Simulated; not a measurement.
# The cost of calculations on C2H7AlAsB

C2H7AlAsB has 12 atoms, and is taken here as neutral and with spin multiplicity 1. A run at the CCSD(T)/def2-TZVPP level (281 basis functions) finished in 5.0 min, on 4 threads of a virtual AMD Turin.

Neighbour distances include: C–As 2.03 Å, B–As 2.23 Å, Al–B 2.12 Å, B–C 1.55 Å. Single points, run with an electronic-structure code. Hardware for each run: 4 threads of a virtual AMD Turin.

| Method | Basis | Energy (hartree) | Correlation energy (hartree) | HOMO–LUMO gap (eV) | Dipole (D) | Wall time | Notes |
| --- | --- | --- | --- | --- | --- | --- | --- |
| BLYP-D4 | def2-TZVPP (281 functions) | −2583.58990 | – | 3.16 | – | 3.9 s |  |
| revPBE-D4 | def2-TZVPP (281 functions) | −2583.35495 | – | 3.19 | – | 3.7 s |  |
| B97M-V | def2-TZVPP (281 functions) | −2583.13475 | – | 3.45 | – | 12 s |  |
| r²SCAN-D4 | def2-TZVPP (281 functions) | −2583.48099 | – | 3.56 | 2.24 | 7.0 s | also forces |
| HSE06-D4 | def2-TZVPP (281 functions) | −2583.05954 | – | 4.22 | – | 7.0 s |  |
| LC-ωPBE | def2-TZVPP (281 functions) | −2583.11829 | – | 9.55 | – | 4.8 s |  |
| PBE0-D4 | def2-TZVPP (281 functions) | −2583.07147 | – | 4.98 | – | 6.0 s |  |
| PBE-QIDH | def2-TZVPP (281 functions) | −2582.63524 | – | – | – | 10 s | 17 frozen orbitals |
| MP2 | def2-QZVPP (540 functions) | −2581.77875 | −1.11627 | – | – | 47 s | 17 frozen orbitals |
| RPA@PBE | def2-TZVPP (281 functions) | −2581.88268 | −1.34096 | – | – | 10 s | 17 frozen orbitals |
| CCSD(T) | def2-TZVPP (281 functions) | −2581.48638 | −0.88042 | – | – | 5.0 min | 17 frozen orbitals |

On like hardware and at like settings, PBE-QIDH/def2-TZVPP took about 2.7 times as long as BLYP-D4/def2-TZVPP, RPA@PBE/def2-TZVPP about 2.6 times and CCSD(T)/def2-TZVPP about 76 times. No ratio to BLYP-D4/def2-TZVPP is drawn for r²SCAN-D4/def2-TZVPP or MP2/def2-QZVPP, since the runs differ in settings.

Each time is the wall time of a single run on a host shared with other jobs, which makes it rough. The program was a development build of December 2026, and later builds may differ in speed. Unless noted, its times include a search for a lower state from other starts. Results belong to these settings; their convergence is not shown here.
